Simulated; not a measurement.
# The cost of calculations on Ni2H

Ni2H has 3 atoms, and is taken here with a charge of −1 and with spin multiplicity 3, which need not be its ground state. A run at the PBE0-D4/def2-TZVPD level (105 basis functions) took 62 s, on 4 threads of an Arm Neoverse N1. Every run below took under five minutes.

Neighbour distances: Ni–Ni 2.18 Å, Ni–H 1.56 Å. Single points, run with an electronic-structure code. Settings: def2-TZVPD (105 functions); unrestricted; no search from other starts. Each run used 4 threads of an Arm Neoverse N1.
- PBE-D4 (started from an earlier run): 7.5 s; energy −3016.80452 hartree
- r²SCAN-D4 (started from an earlier run): 20 s; energy −3017.21694 hartree
- PBE0-D4: 62 s; energy −3016.74363 hartree

No ratio to PBE-D4 is drawn for r²SCAN-D4 or PBE0-D4, because of different settings or a start from an earlier run. The highest filled level lies above zero in at least one run, where the extra charge is then held only by the finite basis. ⟨S²⟩ of the unrestricted determinant reaches 2.82, against 2.00 for a pure spin state.

The PBE0-D4 run was launched with `dft run in.yaml --threads 4 --pin off --events-out ev --progress --plain --max-ram 3916MiB`.

Times are wall-clock times, each measured once on a shared host, where other jobs can slow it. The program was a development build of December 2026, and later builds may differ in speed. The results hold for the settings shown, and need not be converged.
